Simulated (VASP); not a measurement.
# What PBE and r²SCAN cost for Cr

The system is a crystal of composition Cr. A relaxation of cell and atoms at the r²SCAN level (4 atoms, 6×6×4 k mesh) took 72 min in VASP, with 1 MPI rank on an AMD EPYC 9R45 (Zen 5).

Starting cell: 4 atoms, space group Cmce, edges of 3.956, 3.956 and 4.026 Å, angles of 90°, 90° and 118.9°, 13.79 Å³ per atom. Relaxations of cell and atoms, run with VASP 6.6.1. Settings: plane waves to 600 eV with PAW (Cr_pv); a 6×6×4 k mesh; no spin polarisation.

| Method | Relaxed volume (Å³/atom) | Gap (eV) | Wall time | Hardware |
| --- | --- | --- | --- | --- |
| PBE | 12.03 | none | 14 min | 1 MPI rank, Intel Xeon 6975P-C (Granite Rapids) |
| PBEsol | 11.58 | none | 7.9 min | 1 MPI rank, Intel Xeon 6975P-C (Granite Rapids) |
| r²SCAN | 11.83 | none | 72 min | 1 MPI rank, AMD EPYC 9R45 (Zen 5) |

No ratio to PBE is drawn for r²SCAN, since the runs differ in hardware and settings. The cell relaxes to 11.83 Å³ per atom with r²SCAN, against 12.03 with PBE. The time of r²SCAN includes a first step with PBE, which took 30 s.

Each step of the r²SCAN run was launched with `mpirun -np 1 vasp_std > vasp.out`.

Each time is the wall time of a single run on a host shared with other jobs, which makes it rough. The results hold for the settings shown, and need not be converged.
